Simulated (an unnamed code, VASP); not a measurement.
How long does HSE06 take for CdCl2?

The system is a crystal of composition CdCl2. A run at the HSE06 level (3 atoms, 4×4×4 k mesh) needed 45 s in the unnamed code, on 4 threads of an Arm Neoverse N1.

Cell: 3 atoms, space group P-4m2, edges of 4.079, 4.079 and 4.974 Å, angles of 90°, 27.59 Å³ per atom. Single points with forces and stress, computed with the unnamed code. Settings: no spin polarisation.

Method  Basis        k mesh  Gap (eV)  Pressure (GPa)  Largest force (eV/Å)  Wall time  Hardware                                        Notes
PBE     PAW, 420 eV  4×4×4   2.91      2.1             0.061                 1.5 s      4 threads, Arm Neoverse N1
r²SCAN  PAW, 500 eV  6×6×6   3.45      0.8             0.016                 4.0 s      2 threads, Intel Xeon 6975P-C (Granite Rapids)  also bands on a path
HF      PAW, 420 eV  4×4×4   11.65     4.7             0.125                 35 s       2 threads, Intel Xeon 6975P-C (Granite Rapids)  also bands on a path and fields on a grid
HSE06   PAW, 420 eV  4×4×4   4.29      1.2             0.086                 45 s       4 threads, Arm Neoverse N1                      also bands on a path and fields on a grid
PBE0    PAW, 420 eV  4×4×4   5.01      1.2             0.092                 27 s       2 threads, Intel Xeon 6975P-C (Granite Rapids)  also bands on a path and fields on a grid

With matching settings and hardware, PBE0 took about 0.78 times as long as HF. A ratio under one can come from fewer iterations or a quieter host. No ratio to HF is drawn for HSE06, since the runs differ in hardware. From PBE to HSE06 the gap goes from 2.91 to 4.29 eV.

The cell is the same as above. Single points with forces and stress, run with VASP 6.6.1. Settings: no spin polarisation.

Method        Basis                 k mesh  Gap (eV)  Pressure (GPa)  Largest force (eV/Å)  Notes
PBE           PAW (Cd, Cl), 500 eV  6×6×6   2.92      2.3             0.107
r²SCAN+rVV10  PAW (Cd, Cl), 550 eV  6×6×4   3.40      0.3             0.055                 also fields on a grid
HF            PAW (Cd, Cl), 400 eV  4×4×4   11.65     4.3             0.155
PBE0          PAW (Cd, Cl), 400 eV  4×4×4   5.03      1.0             0.041                 also fields on a grid

Starting cell: 3 atoms, space group P-4m2, edges of 4.044, 4.044 and 5.249 Å, angles of 90°, 28.61 Å³ per atom. Relaxations of cell and atoms, computed with VASP 6.6.1. Settings: a 6×6×4 k mesh; no spin polarisation. Each run used 1 MPI rank on an Intel Xeon Platinum 8488C (Sapphire Rapids).

Method        Basis                 Relaxed volume (Å³/atom)  Gap (eV)
PBE-D4        PAW (Cd, Cl), 500 eV  28.71                     2.98
r²SCAN+rVV10  PAW (Cd, Cl), 550 eV  27.69                     3.38

The HSE06 run was launched with:
    dft run input.yaml --threads 4 --pin off --max-ram 4608MiB --backend cpu --events-out ev --progress --plain --runs-dir out

Times are wall-clock times, each measured once on a shared host, where other jobs can slow it. The unnamed code was a development build of December 2026, and later builds may differ in speed. Gaps are read on the k mesh, which can miss the band edges. Results belong to these settings; their convergence is not shown here.
